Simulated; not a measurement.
Timings for C3H5O: PBE, CCSD(T) and more

C3H5O has 9 atoms, and is taken here with a charge of +1 and with spin multiplicity 1. A run at the CCSD(T)/def2-TZVPP level (194 basis functions) finished in 71 s, on 2 threads of an Intel Xeon Platinum 8259CL (Cascade Lake). Every run below took under five minutes.

Neighbour distances: C–O 1.26 to 1.51 Å, C–C 1.46 to 1.54 Å, C–H 1.09 Å. Single points, computed with an electronic-structure code. Settings: def2-TZVPP (194 functions). Hardware for each run: 2 threads of an Intel Xeon Platinum 8259CL (Cascade Lake).

Method     Energy (hartree)  Correlation energy (hartree)  HOMO–LUMO gap (eV)  Wall time  Notes
PBE-D4     −192.05111        –                             –                   3.9 s
r²SCAN-D4  −192.17193        –                             –                   5.5 s
B3LYP-D4   −192.28989        –                             –                   5.5 s
PBE0-D4    −192.06189        –                             8.14                4.9 s
ωB97M-V    −192.20301        –                             –                   12 s
CCSD(T)    −191.89368        −0.75710                      –                   71 s       4 frozen orbitals

At the same numerical settings on the same kind of machine, ωB97M-V took about 2.2 times as long as r²SCAN-D4, and CCSD(T) about 13 times. No ratio to r²SCAN-D4 is drawn for B3LYP-D4 or PBE0-D4, because of possibly different loads on the hosts.

The CCSD(T) run was launched with:
    dft run in.yaml --threads 2 --pin off --events-out ev --progress --plain --max-ram 4352MiB

Times are wall-clock times, each measured once on a host shared with other jobs, which makes it rough. The program was a development build of December 2026, and later builds may differ in speed. Unless noted, its times include a search for a lower state from other starts. The results hold for the settings shown, and need not be converged.
